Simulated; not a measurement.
How long does CCSD(T) take for SiH2O?

SiH2O has 4 atoms, and is taken here with a charge of +1 and with spin multiplicity 4, which need not be its ground state. A run at the CCSD(T)/def2-QZVPP level (187 basis functions) finished in 45 s, on 4 threads of an Arm Neoverse V2.

Neighbour distances: Si–O 1.65 Å, Si–H 1.50 Å, O–H 0.96 Å. Single points, computed with an electronic-structure code. Settings: unrestricted.

Method    Basis                       Energy (hartree)  Correlation energy (hartree)  Wall time  Hardware                                            Notes
PBE       cc-pVDZ (42 functions)      −365.15513        –                             1.2 s      1 thread, Arm Neoverse V1
revPBE    cc-pVDZ (42 functions)      −365.30625        –                             1.3 s      1 thread, Arm Neoverse V1
r²SCAN    cc-pVDZ (42 functions)      −365.32507        –                             3.9 s      1 thread, Arm Neoverse V1                           also forces
HF        cc-pVDZ (42 functions)      −364.50698        –                             0.69 s     1 thread, Arm Neoverse V1
B3LYP     cc-pVDZ (42 functions)      −365.39870        –                             1.6 s      1 thread, Arm Neoverse V1
PBE0      cc-pVDZ (42 functions)      −365.18043        –                             2.2 s      1 thread, Arm Neoverse V1                           also forces
ωB97M-V   cc-pVDZ (42 functions)      −365.32484        –                             9.5 s      1 thread, Arm Neoverse V1                           also forces
PBE-QIDH  cc-pVDZ (42 functions)      −365.05508        –                             2.8 s      1 thread, Arm Neoverse V1                           6 frozen orbitals
MP2       cc-pVDZ (42 functions)      −364.70316        −0.19618                      1.0 s      1 thread, Arm Neoverse V1                           6 frozen orbitals; also forces
RPA@PBE   cc-pVDZ (42 functions)      −364.86604        −0.41143                      2.0 s      1 thread, Arm Neoverse V1                           6 frozen orbitals
CCSD(T)   def2-TZVPP (101 functions)  −364.84727        −0.29136                      15 s       1 × NVIDIA H100 + 2 threads, AMD EPYC 7R13 (Zen 3)  6 frozen orbitals
CCSD(T)   def2-QZVPP (187 functions)  −364.88091        −0.31238                      45 s       4 threads, Arm Neoverse V2                          6 frozen orbitals
CCSDT(Q)  cc-pVDZ (42 functions)      −364.73971        −0.23273                      43 s       1 thread, Arm Neoverse V1                           6 frozen orbitals

No ratio to PBE/cc-pVDZ is drawn for the higher levels, because of different hardware or settings or searches for a lower state. The T1 diagnostic reaches 0.059, so coupled cluster is less dependable here than usual. A busy host probably lengthened the run of CCSD(T)/def2-TZVPP.

The CCSD(T)/def2-QZVPP run was launched with:
    dft run in.yaml --threads 4 --pin off --events-out ev --progress --plain --max-ram 9574MiB

Each time is the wall time of a single run on a host shared with other jobs, which makes it rough. Other jobs may have used the GPU too. The program was a development build of December 2026, and later builds may differ in speed. Unless noted, its times include a search for a lower state from other starts. Results belong to these settings; their convergence is not shown here.
